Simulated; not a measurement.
# The cost of calculations on CH2FSi2

CH2FSi2 has 6 atoms, and is taken here with a charge of +1 and with spin multiplicity 1. A run at the CCSD(T)/def2-TZVPP level (174 basis functions) needed 30 s, on 2 threads of an Arm Neoverse V2. Every run below took under a minute.

Neighbour distances: Si–C 1.74 to 1.76 Å, F–H 0.93 Å, C–H 1.10 Å. No bond of normal length joins CHSi2 and HF, which come within 2.22 Å. Single points, computed with an electronic-structure code. Settings: def2-TZVPP (174 functions). Each one ran with 2 threads of an Arm Neoverse V2.
- PBE-D4: 2.0 s; energy −717.41818 hartree
- r²SCAN-D4: 3.6 s; energy −717.72361 hartree
- B3LYP-D4: 2.6 s; energy −717.90349 hartree
- PBE0-D4: 2.7 s; energy −717.46432 hartree, HOMO–LUMO gap 4.76 eV
- ωB97M-V: 8.5 s; energy −717.78534 hartree
- CCSD(T) (12 frozen orbitals): 30 s; energy −716.72333 hartree, correlation energy −0.64767 hartree

With matching settings and hardware, r²SCAN-D4 took about 1.8 times as long as PBE-D4, ωB97M-V about 4.3 times and CCSD(T) about 15 times.

The CCSD(T) run was launched with `dft run in.yaml --threads 2 --pin off --events-out ev --progress --plain --max-ram 4352MiB`.

Each time is the wall time of a single run on a shared host, where other jobs can slow it. The times of the program are those of a development build of December 2026. Unless noted, its times include a search for a lower state from other starts. Results belong to these settings; their convergence is not shown here.
